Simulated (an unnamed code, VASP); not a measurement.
# Timings for B2SbAs: PBE, HSE06 and more

The system is a crystal of composition B2SbAs. A run at the HSE06 level (8 atoms, 4×2×4 k mesh) finished in 49 s in the unnamed code, on 4 threads of an Intel Xeon 6975P-C (Granite Rapids).

Cell: 8 atoms, space group Pmn2_1, edges of 3.550, 7.110 and 5.010 Å, angles of 90°, 15.81 Å³ per atom. Single points with forces, stress and bands on a path, computed with the unnamed code. Settings: no spin polarisation. Each one ran with 4 threads of an Intel Xeon 6975P-C (Granite Rapids).
- PBE (plane waves to 420 eV with PAW; 8×4×6 mesh): 7.5 s; gap 0.72 eV, pressure 1.7 GPa, largest force 0.040 eV/Å
- r²SCAN (plane waves to 500 eV with PAW; 8×4×6 mesh; also fields on a grid): 10 s; gap 0.85 eV, pressure 0.0 GPa, largest force 0.004 eV/Å
- HSE06 (plane waves to 420 eV with PAW; 4×2×4 mesh): 49 s; gap 1.32 eV, pressure −1.2 GPa, largest force 0.043 eV/Å
- PBE0 (plane waves to 420 eV with PAW; 4×2×4 mesh; also fields on a grid): 53 s; gap 2.01 eV, pressure −1.3 GPa, largest force 0.047 eV/Å

No ratio to PBE is drawn for r²SCAN, HSE06 or PBE0, since the runs differ in settings.

Starting cell: 8 atoms, space group Pmn2_1, edges of 3.567, 7.145 and 5.034 Å, angles of 90°, 16.04 Å³ per atom. Relaxation of cell and atoms, computed with VASP 6.6.1. Settings: plane waves to 550 eV with PAW (As, B, Sb); a 6×4×6 k mesh; no spin polarisation; r²SCAN. Result: relaxed volume 15.85 Å³/atom, gap 0.84 eV.

r²SCAN includes a first relaxation with PBE.

The HSE06 run was launched with `dft run input.yaml --threads 4 --pin off --max-ram 6451MiB --backend cpu --events-out ev --progress --plain --runs-dir out`.

Each time is the wall time of a single run on a host shared with other jobs, which makes it rough. The times of the unnamed code are those of a development build of December 2026. Gaps are read on the k mesh, which can miss the band edges. Results belong to these settings; their convergence is not shown here.
